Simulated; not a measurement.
# Timings for C2H10N2Si3: r²SCAN, CCSD(T) and more

C2H10N2Si3 (SMILES C#C[SiH](N)N([SiH3])[SiH3]) has 17 atoms, and is taken here as neutral and with spin multiplicity 1. A run at the CCSD(T)/def2-SVP level (160 basis functions) needed 23 s, on 4 threads of an Intel Xeon Platinum 8259CL (Cascade Lake). Every run below took under a minute.

Neighbour distances include: Si–N 1.72 to 1.76 Å, Si–C 1.84 Å, C–C 1.22 Å, Si–H 1.49 to 1.50 Å. Single points, computed with an electronic-structure code. Each run used 4 threads of an Intel Xeon Platinum 8259CL (Cascade Lake).
- MP2 (def2-TZVPP, 390 functions; 19 frozen orbitals): 13 s; energy −1058.52705 hartree, correlation energy −1.09773 hartree
- CCSD(T) (def2-SVP, 160 functions; 19 frozen orbitals): 23 s; energy −1057.88295 hartree, correlation energy −0.99249 hartree

No cost ratio is given, since the runs differ in settings.

Another geometry was used too. Neighbour distances include: Si–N 1.72 to 1.75 Å, Si–C 1.86 Å, C–C 1.20 Å, Si–H 1.46 to 1.47 Å. Single point, computed with an electronic-structure code. Settings: def2-SVP (160 functions); no search from other starts. r²SCAN-D4 took 1.9 s on 4 threads of an Intel Xeon Platinum 8259CL (Cascade Lake). Result: energy −1059.62798 hartree.

The CCSD(T)/def2-SVP run was launched with `dft run input.yaml --threads 4 --pin off --max-ram 7830MiB --events-out events.jsonl --progress --plain --runs-dir runs`.

Times are wall-clock times, each measured once on a host shared with other jobs, which makes it rough. The times of the program are those of a development build of December 2026. Unless noted, its times include a search for a lower state from other starts. The results hold for the settings shown, and need not be converged.
